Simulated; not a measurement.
# The cost of calculations on C2H4AgCl

C2H4AgCl has 8 atoms, and is taken here as neutral and with spin multiplicity 3, which need not be its ground state. A run at the PBE0-D4/def2-TZVP level (163 basis functions) took 20 s, on 4 threads of an AMD EPYC 9R45 (Zen 5). Every run below took under a minute.

Neighbour distances: Ag–Cl 2.28 Å, Ag–C 2.24 Å, C–C 1.38 Å, C–H 1.10 Å. Single points, run with an electronic-structure code. Settings: def2-TZVP (163 functions); unrestricted; no search from other starts; core potential. Each one ran with 4 threads of an AMD EPYC 9R45 (Zen 5).
- PBE-D4 (started from an earlier run): 3.3 s; energy −685.45827 hartree
- r²SCAN-D4 (started from an earlier run): 16 s; energy −685.71140 hartree
- PBE0-D4: 20 s; energy −685.47638 hartree

No ratio to PBE-D4 is drawn for r²SCAN-D4 or PBE0-D4, because of different settings or a start from an earlier run.

The PBE0-D4 run was launched with `dft run in.yaml --threads 4 --pin off --events-out ev --progress --plain --max-ram 3916MiB`.

Times are wall-clock times, each measured once on a host shared with other jobs, which makes it rough. The program was a development build of December 2026, and later builds may differ in speed. The results hold for the settings shown, and need not be converged.
